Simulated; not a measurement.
How long does PBE0 take for C2H6AlGaO?

C2H6AlGaO has 11 atoms, and is taken here as neutral and with spin multiplicity 1. A geometry optimisation at the PBE0/def2-SVP level (122 basis functions) took 1.7 min, on 2 threads of an AMD EPYC 7B13 (Zen 3). Every run below took under five minutes.

Neighbour distances at the start include: Ga–Al 3.01 Å, Ga–C 1.79 Å, Al–O 1.84 Å, C–O 1.38 Å. No bond of normal length joins C2H4AlGaO, H and H, which come within 1.98 Å. Geometry optimisations, run with an electronic-structure code. Settings: def2-SVP (122 functions).

Method  Energy (hartree)  Dipole (D)  Wall time  Hardware
PBE-D4  −2321.30188       0.84        44 s       4 threads, Arm Neoverse V1
PBE0    −2321.36695       0.87        1.7 min    2 threads, AMD EPYC 7B13 (Zen 3)

No ratio is drawn from the two times, since the runs differ in hardware and settings.

The PBE0 run was launched with:
    dft run input.yaml --threads 2 --pin off --max-ram 3072MiB --backend cpu --events-out ev --progress --plain --runs-dir out

Each time is the wall time of a single run on a host shared with other jobs, which makes it rough. The times of the program are those of a development build of December 2026. Unless noted, its times include a search for a lower state from other starts. The results hold for the settings shown, and need not be converged.
